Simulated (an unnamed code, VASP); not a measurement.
# The cost of calculations on CsSbO3

The system is a crystal of composition CsSbO3. A run at the HSE06 level (5 atoms, 4×4×4 k mesh) finished in 15 s in the unnamed code, on 4 threads of an Arm Neoverse V1.

Cell: 5 atoms, space group Pm-3m, edges of 4.132 Å, angles of 90°, 14.11 Å³ per atom. Single points with forces and stress, run with the unnamed code. Settings: no spin polarisation.
- PBE (plane waves to 420 eV with PAW; 4×4×4 mesh): 0.63 s on 4 threads of an Arm Neoverse V1; no gap, pressure 5.5 GPa
- r²SCAN (plane waves to 500 eV with PAW; 6×6×6 mesh; also bands on a path): 3.9 s on 2 threads of an Arm Neoverse V1; no gap, pressure 0.0 GPa
- HSE06 (plane waves to 420 eV with PAW; 4×4×4 mesh; also fields on a grid): 15 s on 4 threads of an Arm Neoverse V1; no gap, pressure −2.2 GPa

No ratio to PBE is drawn for r²SCAN or HSE06, since the runs differ in hardware or settings.

Starting cell: 5 atoms, space group Pm-3m, edges of 4.133 Å, angles of 90°, 14.12 Å³ per atom. Relaxation of cell and atoms, run with VASP 6.6.1. Settings: plane waves to 660 eV with PAW (Cs_sv, O, Sb); a 6×6×6 k mesh; no spin polarisation; r²SCAN+rVV10 with 1 MPI rank on an Intel Xeon. Result: relaxed volume 13.97 Å³/atom, no gap.

r²SCAN+rVV10 includes a first relaxation with PBE.

The HSE06 run was launched with `dft run input.yaml --threads 4 --pin off --max-ram 4608MiB --backend cpu --events-out ev --progress --plain --runs-dir out`.

Each time is the wall time of a single run on a host shared with other jobs, which makes it rough. The times of the unnamed code are those of a development build of December 2026. The results hold for the settings shown, and need not be converged.
